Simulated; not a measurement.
# How long does HSE06 take for W24AgSe48?

The system is a supercell of composition W24AgSe48 with a charge of −1 per cell. A run at the HSE06 level (73 atoms, 1×1×1 shifted k mesh) needed 2.9 min, on one NVIDIA H100 GPU and 4 threads of an AMD EPYC 7R13 (Zen 3), building on an earlier run. Every run below took under five minutes.

Cell: 73 atoms, edges of 11.258, 11.258 and 12.826 Å, angles of 90°, 90° and 120°, 19.29 Å³ per atom. Single points with forces, run with an electronic-structure code. Settings: spin-polarised; total moment held. Each one ran with one NVIDIA H100 GPU and 4 threads of an AMD EPYC 7R13 (Zen 3).

| Method | Basis | k mesh | Gap (eV) | Largest force (eV/Å) | Net moment (μB) | Wall time | Notes |
| --- | --- | --- | --- | --- | --- | --- | --- |
| PBE | PAW (an earlier set), 420 eV | 2×2×2 shifted | none | 0.150 | 2.00 | 52 s | started from an earlier run; also populations, field gradients and analysis of states |
| r²SCAN | PAW (an earlier set), 500 eV | 2×2×2 shifted | none | 0.382 | 2.00 | 46 s |  |
| HSE06 | PAW (an earlier set), 420 eV | 1×1×1 shifted | – | 0.566 | – | 2.9 min | started from an earlier run; also populations, field gradients and analysis of states |

No ratio to PBE is drawn for r²SCAN or HSE06, since the runs differ in settings. At one k point in this cell, the results of HSE06 may be off.

Each time is the wall time of a single run on a host shared with other jobs, which makes it rough. Other jobs may have used the GPU too. The times of the program are those of a development build of December 2026. With spin, its times can include a search for a lower state. Results belong to these settings; their convergence is not shown here.
